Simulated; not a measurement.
# How long does PBE0 take for Mg7S6Cl2?

Mg7S6Cl2 has 15 atoms, and is taken here with a charge of +1 and with spin multiplicity 2. A run at the PBE0-D4/def2-SVP level (270 basis functions) took 59 s, on 4 threads of an Arm Neoverse V1. Every run below took under five minutes.

Neighbour distances: Mg–Cl 2.35 to 2.95 Å, Mg–S 2.29 to 2.63 Å, Mg–Mg 3.10 to 3.48 Å. Single points, run with an electronic-structure code. Settings: def2-SVP (270 functions); unrestricted; no search from other starts. Each one ran with 4 threads of an Arm Neoverse V1.
- PBE-D4 (started from an earlier run): 27 s; energy −4706.95351 hartree
- PBE0-D4: 59 s; energy −4707.34839 hartree

No ratio is drawn from the two times, since the runs differ in settings.

The PBE0-D4 run was launched with `dft run in.yaml --threads 4 --pin off --events-out ev --progress --plain --max-ram 6963MiB`.

Each time is the wall time of a single run on a host shared with other jobs, which makes it rough. The program was a development build of December 2026, and later builds may differ in speed. The results hold for the settings shown, and need not be converged.
